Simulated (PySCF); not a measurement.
# C4H5BS: results and run times by method

C4H5BS (SMILES Bc1ccsc1) has 11 atoms, and is taken here as neutral and with spin multiplicity 1. An NMR calculation at the B3LYP/pcSseg-2 level (293 basis functions) needed 57 s in PySCF, on 1 thread of an Arm Neoverse N1. Every run below took under five minutes.

Neighbour distances include: C–S 1.70 to 1.73 Å, C–C 1.36 to 1.44 Å, B–C 1.53 Å, C–H 1.09 Å. NMR calculations, computed with PySCF 2.14.0 (with in-house routines). Settings: pcSseg-2 (293 functions); density fitting.
- OPBE: 80 s on 1 thread of an Arm Neoverse N1; mean C shielding 41.0 ppm, mean H shielding 23.70 ppm, HOMO–LUMO gap 3.60 eV
- PBE: 80 s on 1 thread of an Arm Neoverse N1; mean C shielding 29.8 ppm, mean H shielding 23.70 ppm, HOMO–LUMO gap 3.52 eV
- B3LYP: 57 s on 1 thread of an Arm Neoverse N1; mean C shielding 26.9 ppm, mean H shielding 23.99 ppm, HOMO–LUMO gap 4.97 eV
- PBE0: 34 s on 1 thread of an Arm Neoverse V1; mean C shielding 32.6 ppm, mean H shielding 23.72 ppm, HOMO–LUMO gap 5.37 eV

With matching settings and hardware, B3LYP took about 0.72 times as long as OPBE. A ratio under one can come from fewer iterations or a quieter host. No ratio to OPBE is drawn for PBE0, since the runs differ in hardware.

Times are wall-clock times, each measured once on a shared host, where other jobs can slow it. The results hold for the settings shown, and need not be converged.
